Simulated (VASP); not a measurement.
# Timings for PtPd3Se4: PBE and r²SCAN

The system is a crystal of composition PtPd3Se4. A run at the r²SCAN level (8 atoms, 6×6×6 k mesh) needed 14 min in VASP, with 1 MPI rank on an Intel Xeon (Emerald Rapids).

Cell: 8 atoms, space group Cmmm, edges of 5.269, 5.269 and 6.470 Å, angles of 90°, 22.45 Å³ per atom. Single points with forces and stress, computed with VASP 6.6.1. Settings: a 6×6×6 k mesh; no spin polarisation.
- PBE (plane waves to 500 eV with PAW (Pd, Pt, Se)): 4.0 min with 1 MPI rank on an AMD EPYC (Zen 5); no gap, pressure 0.0 GPa, largest force 0.004 eV/Å
- r²SCAN (plane waves to 550 eV with PAW (Pd, Pt, Se)): 14 min with 1 MPI rank on an Intel Xeon (Emerald Rapids); no gap, pressure −2.4 GPa, largest force 0.032 eV/Å

No cost ratio is given, since the runs differ in hardware and settings. The time of r²SCAN includes a first step with PBE, which took 4.2 min.

Each step of the r²SCAN run was launched with `mpirun -np 1 vasp_std > vasp.out`.

Times are wall-clock times, each measured once on a shared host, where other jobs can slow it. Results belong to these settings; their convergence is not shown here.
